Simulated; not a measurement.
# The cost of calculations on CH7MoN3O

CH7MoN3O has 13 atoms, and is taken here with a charge of −1 and with spin multiplicity 2. A run at the ωB97M-V/def2-TZVP level (237 basis functions) finished in 1.7 min, on 4 threads of an Arm Neoverse V2. Every run below took under five minutes.

Neighbour distances include: Mo–O 1.88 Å, Mo–N 1.73 to 1.94 Å, C–O 1.40 Å, N–H 1.01 Å. Single points with forces, computed with an electronic-structure code. Settings: unrestricted. Hardware for each run: 4 threads of an Arm Neoverse V2.
- wPBEh (cc-pVTZ-DK, 325 functions): 4.3 min; energy −4329.82385 hartree
- ωB97M-V (def2-TZVP, 237 functions; core potential): 1.7 min; energy −349.96768 hartree

No ratio is drawn from the two times, since the runs differ in settings.

The ωB97M-V/def2-TZVP run was launched with `dft run in.yaml --threads 4 --pin off --events-out ev --progress --plain --max-ram 11315MiB`.

Each time is the wall time of a single run on a host shared with other jobs, which makes it rough. The program was a development build of December 2026, and later builds may differ in speed. Unless noted, its times include a search for a lower state from other starts. Results belong to these settings; their convergence is not shown here.
